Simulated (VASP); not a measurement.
# Timings for PtPd3B2: PBE and r²SCAN

The system is a crystal of composition PtPd3B2. A run at the r²SCAN level (6 atoms, 8×8×8 k mesh) finished in 8.7 min in VASP, with 1 MPI rank on an Intel Xeon (Emerald Rapids).

Cell: 6 atoms, space group Fmm2, edges of 5.424, 4.612 and 4.515 Å, angles of 72.9°, 54.4° and 52.7°, 12.12 Å³ per atom. Single points with forces and stress, run with VASP 6.6.1. Settings: an 8×8×8 k mesh; no spin polarisation.
- PBE (plane waves to 500 eV with PAW (B, Pd, Pt)): 2.5 min with 1 MPI rank on an Intel Xeon; no gap, pressure −0.1 GPa, largest force 0.005 eV/Å
- r²SCAN (plane waves to 550 eV with PAW (B, Pd, Pt); also fields on a grid): 8.7 min with 1 MPI rank on an Intel Xeon (Emerald Rapids); no gap, pressure −3.6 GPa, largest force 0.054 eV/Å

No ratio is drawn from the two times, since the runs differ in hardware and settings. The time of r²SCAN includes a first step with PBE, which took 2.2 min.

Each step of the r²SCAN run was launched with `mpirun -np 1 vasp_std > vasp.out`.

Each time is the wall time of a single run on a shared host, where other jobs can slow it. Results belong to these settings; their convergence is not shown here.
